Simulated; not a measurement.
# CH5PSSi at 2 levels of theory: results, times and hardware

CH5PSSi has 9 atoms, and is taken here with a charge of −1 and with spin multiplicity 2. A run at the B2GP-PLYP/def2-mTZVP level (100 basis functions) finished in 6.5 s, on 2 threads of an Arm Neoverse V2. Every run below took under a minute.

Neighbour distances include: P–S 2.18 Å, Si–S 2.10 Å, Si–P 2.21 Å, Si–C 1.86 Å. Single points, run with an electronic-structure code. Settings: unrestricted. Each run used 2 threads of an Arm Neoverse V2.

| Method | Basis | Energy (hartree) | Wall time | Notes |
| --- | --- | --- | --- | --- |
| r²SCAN50 | cc-pVTZ (202 functions) | −1070.08316 | 25 s | density fitting; also forces |
| B2GP-PLYP | def2-mTZVP (100 functions) | −1069.53694 | 6.5 s | 16 frozen orbitals |

No cost ratio is given, since the runs differ in settings.

The B2GP-PLYP/def2-mTZVP run was launched with `dft run in.yaml --threads 2 --pin off --events-out ev --progress --plain --max-ram 4352MiB`.

Each time is the wall time of a single run on a shared host, where other jobs can slow it. The times of the program are those of a development build of December 2026. Unless noted, its times include a search for a lower state from other starts. Results belong to these settings; their convergence is not shown here.
